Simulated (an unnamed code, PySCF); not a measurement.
The cost of calculations on C4H7NO

C4H7NO (SMILES C=C(C)C(N)=O) has 13 atoms, and is taken here as neutral and with spin multiplicity 1. A run at the CCSD(T)/def2-TZVPP level (284 basis functions) finished in 5.8 min in the unnamed code, on 4 threads of an Arm Neoverse V1.

Neighbour distances include: C–O 1.21 Å, C–N 1.36 Å, C–C 1.33 to 1.50 Å, N–H 1.00 to 1.01 Å. Single points, run with the unnamed code. Each one ran with 4 threads of an Arm Neoverse V1.

Method     Basis                       Energy (hartree)  Correlation energy (hartree)  HOMO–LUMO gap (eV)  Dipole (D)  Wall time  Notes
LDA        def2-TZVPP (284 functions)  −284.29514        –                             3.90                –           1.4 s
BLYP-D4    def2-TZVPP (284 functions)  −286.65263        –                             3.99                –           2.6 s
B97M-V     def2-TZVPP (284 functions)  −286.70592        –                             4.67                –           11 s
r²SCAN-D4  def2-TZVPP (284 functions)  −286.57252        –                             4.43                3.35        6.0 s      also forces
HSE06-D4   def2-TZVPP (284 functions)  −286.38882        –                             5.76                –           3.8 s
LC-ωPBE    def2-TZVPP (284 functions)  −286.54377        –                             11.65               –           3.0 s
PBE0-D4    def2-TZVPP (284 functions)  −286.40479        –                             6.55                –           3.3 s
B2PLYP     def2-TZVPP (284 functions)  −286.49737        –                             –                   –           7.0 s      6 frozen orbitals
MP2        def2-QZVPP (552 functions)  −286.15547        −1.16566                      –                   –           40 s       6 frozen orbitals
RPA@PBE    def2-TZVPP (284 functions)  −286.65370        −1.74116                      –                   –           7.5 s      6 frozen orbitals
CCSD(T)    def2-TZVPP (284 functions)  −286.15043        −1.17344                      –                   –           5.8 min    6 frozen orbitals

On like hardware and at like settings, B2PLYP/def2-TZVPP took about 4.8 times as long as LDA/def2-TZVPP, RPA@PBE/def2-TZVPP about 5.2 times and CCSD(T)/def2-TZVPP about 240 times. No ratio to LDA/def2-TZVPP is drawn for r²SCAN-D4/def2-TZVPP or MP2/def2-QZVPP, since the runs differ in settings.

Neighbour distances include: C–O 1.21 Å, C–N 1.36 Å, C–C 1.33 to 1.50 Å, N–H 1.00 to 1.01 Å. NMR calculations with field gradients, computed with PySCF 2.14.0 (with in-house routines). Settings: density fitting. Each one ran with 1 thread of an Arm Neoverse V2.

Method   Basis                     Mean C shielding (ppm)  Mean H shielding (ppm)  HOMO–LUMO gap (eV)  Notes
HCTH407  6-311G** (150 functions)  76.3                    28.06                   4.41                continuum solvent, tetrahydrofuran; also a triplet excitation
PBE0     pcSseg-1 (137 functions)  70.1                    27.83                   6.74

The CCSD(T)/def2-TZVPP run was launched with:
    dft run in.yaml --threads 4 --pin off --events-out ev --progress --plain --max-ram 10444MiB

Times are wall-clock times, each measured once on a shared host, where other jobs can slow it. The unnamed code was a development build of December 2026, and later builds may differ in speed. Unless noted, its times include a search for a lower state from other starts. The results hold for the settings shown, and need not be converged.
